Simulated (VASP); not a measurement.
# The cost of calculations on Mn

The system is a crystal of composition Mn. A relaxation of cell and atoms at the r²SCAN level (1 atom, 9×9×8 k mesh) finished in 11 min in VASP, with 1 MPI rank on an Intel Xeon Platinum 8559C (Emerald Rapids).

Starting cell: 1 atom, space group P6/mmm, edges of 2.538, 2.538 and 2.372 Å, angles of 90°, 90° and 120°, 13.24 Å³ per atom. Relaxations of cell and atoms, run with VASP 6.6.1. Further output: populations. Settings: a 9×9×8 k mesh; spin-polarised.
- PBE (plane waves to 500 eV with PAW (Mn_pv)): 98 s with 1 MPI rank on an Intel Xeon Platinum 8559C (Emerald Rapids); relaxed volume 11.41 Å³/atom, no gap, net moment 0.00 μB
- PBEsol (plane waves to 600 eV with PAW (Mn_pv)): 2.2 min with 1 MPI rank on an Intel Xeon Platinum 8375C (Ice Lake); relaxed volume 10.97 Å³/atom, no gap, net moment 0.00 μB
- r²SCAN (plane waves to 600 eV with PAW (Mn_pv)): 11 min with 1 MPI rank on an Intel Xeon Platinum 8559C (Emerald Rapids); relaxed volume 17.00 Å³/atom, no gap, net moment 4.01 μB

No ratio to PBE is drawn for r²SCAN, since the runs differ in settings. The time of r²SCAN includes a first step with PBE, which took 9.6 s.

Each step of the r²SCAN run was launched with `mpirun -np 1 vasp_std > vasp.out`.

Each time is the wall time of a single run on a shared host, where other jobs can slow it. Some runs may not have reached the lowest state. Results belong to these settings; their convergence is not shown here.
